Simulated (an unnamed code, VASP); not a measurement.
The cost of calculations on Ca3Pd

The system is a crystal of composition Ca3Pd. A relaxation of cell and atoms at the r²SCAN level (4 atoms, 9×9×9 k mesh) took 16 min in VASP, with 1 MPI rank on an AMD EPYC (Zen 5).

Starting cell: 4 atoms, space group Pm-3m, edges of 4.660 Å, angles of 90°, 25.30 Å³ per atom. Relaxation of cell and atoms, run with VASP 6.6.1. Settings: plane waves to 550 eV with PAW (Ca_sv, Pd); a 9×9×9 k mesh; no spin polarisation. r²SCAN took 16 min with 1 MPI rank on an AMD EPYC (Zen 5). Result: relaxed volume 28.85 Å³/atom, no gap.

The time of r²SCAN includes a first relaxation with PBE, which took 2.9 min.

Starting cell: 4 atoms, space group Pm-3m, edges of 4.996 Å, angles of 90°, 31.18 Å³ per atom. Relaxation of cell and atoms, computed with the unnamed code. Settings: plane waves to 420 eV with PAW; a 10×10×10 k mesh; no spin polarisation; PBE. Result: relaxed volume 29.18 Å³/atom, no gap.

Each step of the r²SCAN run was launched with:
    mpirun -np 1 vasp_std > vasp.out

Times are wall-clock times, each measured once on a shared host, where other jobs can slow it. The results hold for the settings shown, and need not be converged.
